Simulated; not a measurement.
# How long does CCSD(T) take for Ge2S2?

Ge2S2 has 4 atoms, and is taken here as neutral and with spin multiplicity 1. A run at the CCSD(T)/def2-TZVPP level (180 basis functions) finished in 17 s, on 4 threads of an Arm Neoverse V1, building on an earlier run. Every run below took under a minute.

Neighbour distances: Ge–Ge 2.98 Å, Ge–S 2.28 Å. Single points, run with an electronic-structure code. Settings: no search from other starts. Each run used 4 threads of an Arm Neoverse V1.

| Method | Basis | Energy (hartree) | Correlation energy (hartree) | HOMO–LUMO gap (eV) | Dipole (D) | Wall time | Notes |
| --- | --- | --- | --- | --- | --- | --- | --- |
| PBE-D4 | def2-TZVP (170 functions) | −4949.58128 | – | 2.16 | – | 1.3 s | started from an earlier run |
| r²SCAN-D4 | def2-TZVP (170 functions) | −4950.45615 | – | 2.40 | 0.25 | 4.1 s | started from an earlier run; also forces |
| HF | STO-3G (54 functions) | −4889.90101 | – | 9.35 | – | 0.20 s |  |
| CAM-B3LYP-D4 | def2-TZVP (170 functions) | −4950.78351 | – | 5.93 | – | 3.0 s | started from an earlier run |
| PBE0-D4 | def2-TZVP (170 functions) | −4949.73538 | – | 3.80 | – | 2.4 s | started from an earlier run |
| PBE-QIDH | def2-TZVP (170 functions) | −4948.88647 | – | – | – | 4.5 s | 28 frozen orbitals; started from an earlier run |
| MP2 | def2-TZVP (170 functions) | −4946.70803 | −0.78844 | – | – | 2.4 s | 28 frozen orbitals; started from an earlier run |
| RPA@PBE | def2-TZVP (170 functions) | −4947.07053 | −1.23226 | – | – | 2.8 s | 28 frozen orbitals; started from an earlier run |
| CCSD(T) | def2-TZVPP (180 functions) | −4946.77553 | −0.85588 | – | – | 17 s | 28 frozen orbitals; started from an earlier run |

No ratio to PBE-D4/def2-TZVP is drawn for the higher levels, because of different settings or a start from an earlier run.

The CCSD(T)/def2-TZVPP run was launched with `dft run in.yaml --threads 4 --pin off --events-out ev --progress --plain --max-ram 4787MiB`.

Each time is the wall time of a single run on a shared host, where other jobs can slow it. The times of the program are those of a development build of December 2026. Results belong to these settings; their convergence is not shown here.
